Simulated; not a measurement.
# CH5BFGe: results and run times by method

CH5BFGe (SMILES [CH3][GeH][BH]F) has 9 atoms, and is taken here as neutral and with spin multiplicity 2. A run at the CCSD(T)/def2-SVP level (99 basis functions) needed 16 s, on 2 threads of an Intel Xeon 6975P-C (Granite Rapids). Every run below took under a minute.

Neighbour distances include: Ge–C 1.97 Å, B–Ge 2.02 Å, B–F 1.33 Å, Ge–H 1.55 Å. Single points, computed with an electronic-structure code. Settings: unrestricted. Each one ran with 2 threads of an Intel Xeon 6975P-C (Granite Rapids).
- MP2 (def2-TZVPP, 211 functions; 12 frozen orbitals): 3.9 s; energy −2241.12129 hartree, correlation energy −0.76603 hartree
- CCSD(T) (def2-SVP, 99 functions; 12 frozen orbitals): 16 s; energy −2240.56971 hartree, correlation energy −0.67802 hartree

No ratio is drawn from the two times, since the runs differ in settings.

Another geometry was used too. Neighbour distances include: Ge–C 2.00 Å, B–Ge 1.99 Å, B–F 1.33 Å, Ge–H 1.54 Å. Single point, run with an electronic-structure code. Settings: def2-SVP (99 functions); unrestricted; no search from other starts. r²SCAN-D4 took 1.4 s on 2 threads of an Intel Xeon 6975P-C (Granite Rapids). Result: energy −2242.33279 hartree.

The CCSD(T)/def2-SVP run was launched with `dft run input.yaml --threads 2 --pin off --max-ram 4350MiB --events-out events.jsonl --progress --plain --runs-dir runs`.

Each time is the wall time of a single run on a shared host, where other jobs can slow it. The program was a development build of December 2026, and later builds may differ in speed. Unless noted, its times include a search for a lower state from other starts. The results hold for the settings shown, and need not be converged.
